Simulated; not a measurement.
# DyCl6: results and run times by method

DyCl6 has 7 atoms, and is taken here with a charge of −3 and with spin multiplicity 6, which need not be its ground state. A run at the RPA@PBE/def2-TZVP level (315 basis functions) finished in 2.7 min, on 4 threads of an Arm Neoverse V2, building on an earlier run. Every run below took under ten minutes.

Neighbour distances: Dy–Cl 2.73 Å. Single points, computed with an electronic-structure code. Settings: def2-TZVP (315 functions); unrestricted; no search from other starts; core potential; started from an earlier run. Each run used 4 threads of an Arm Neoverse V2.
- PBE-D4 (also forces): 2.4 min; energy −3645.05176 hartree
- r²SCAN-D4: 4.6 min; energy −3645.68185 hartree
- PBE0-D4: 3.6 min; energy −3645.10536 hartree
- PBE-QIDH (34 frozen orbitals): 9.4 min; energy −3644.02698 hartree
- MP2 (34 frozen orbitals): 2.4 min; energy −3641.47487 hartree, correlation energy −2.20458 hartree
- RPA@PBE (34 frozen orbitals): 2.7 min; energy −3642.35843 hartree, correlation energy −3.27837 hartree

No ratio to PBE-D4 is drawn for the higher levels, since the runs differ in settings. The highest filled level lies above zero in at least one run, where the extra charge is then held only by the finite basis.

The RPA@PBE run was launched with `dft run in.yaml --threads 4 --pin off --events-out ev --progress --plain --max-ram 6963MiB`.

Each time is the wall time of a single run on a host shared with other jobs, which makes it rough. The program was a development build of December 2026, and later builds may differ in speed. Results belong to these settings; their convergence is not shown here.
